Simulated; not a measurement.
The cost of calculations on C3H8F3NZr

C3H8F3NZr has 16 atoms, and is taken here as neutral and with spin multiplicity 1. A run at the CCSD(T)/def2-SVP level (169 basis functions) finished in 1.9 min, on 4 threads of an Arm Neoverse V2, building on an earlier run. Every run below took under five minutes.

Neighbour distances include: Zr–F 1.92 to 1.93 Å, Zr–N 2.02 Å, Zr–C 2.99 to 3.12 Å, C–N 1.46 Å. Single points, run with an electronic-structure code. Settings: no search from other starts. Hardware for each run: 4 threads of an Arm Neoverse V2.

Method     Basis                      Energy (hartree)  Correlation energy (hartree)  HOMO–LUMO gap (eV)  Dipole (D)  Wall time  Notes
PBE-D4     def2-TZVP (305 functions)  −520.47932        –                             3.88                –           3.4 s      core potential; started from an earlier run
r²SCAN-D4  def2-TZVP (305 functions)  −520.76798        –                             4.30                2.99        7.5 s      core potential; started from an earlier run; also forces
HF         STO-3G (70 functions)      −3968.30630       –                             14.41               –           0.45 s
PBE0-D4    def2-TZVP (305 functions)  −520.46214        –                             6.07                –           6.0 s      core potential; started from an earlier run
ωB97M-V    def2-TZVP (305 functions)  −520.71580        –                             10.00               –           17 s       core potential; started from an earlier run
PBE-QIDH   def2-TZVP (305 functions)  −520.31364        –                             –                   –           12 s       7 frozen orbitals; core potential; started from an earlier run
MP2        def2-TZVP (305 functions)  −519.82632        −1.78913                      –                   –           7.0 s      7 frozen orbitals; core potential; started from an earlier run
RPA@PBE    def2-TZVP (305 functions)  −520.66981        −2.75325                      –                   –           13 s       7 frozen orbitals; core potential; started from an earlier run
CCSD(T)    def2-SVP (169 functions)   −518.97110        −1.50191                      –                   –           1.9 min    7 frozen orbitals; core potential; started from an earlier run

No ratio to PBE-D4/def2-TZVP is drawn for the higher levels, because of different settings or a start from an earlier run.

The CCSD(T)/def2-SVP run was launched with:
    dft run in.yaml --threads 4 --pin off --events-out ev --progress --plain --max-ram 4787MiB

Times are wall-clock times, each measured once on a host shared with other jobs, which makes it rough. The program was a development build of December 2026, and later builds may differ in speed. Results belong to these settings; their convergence is not shown here.
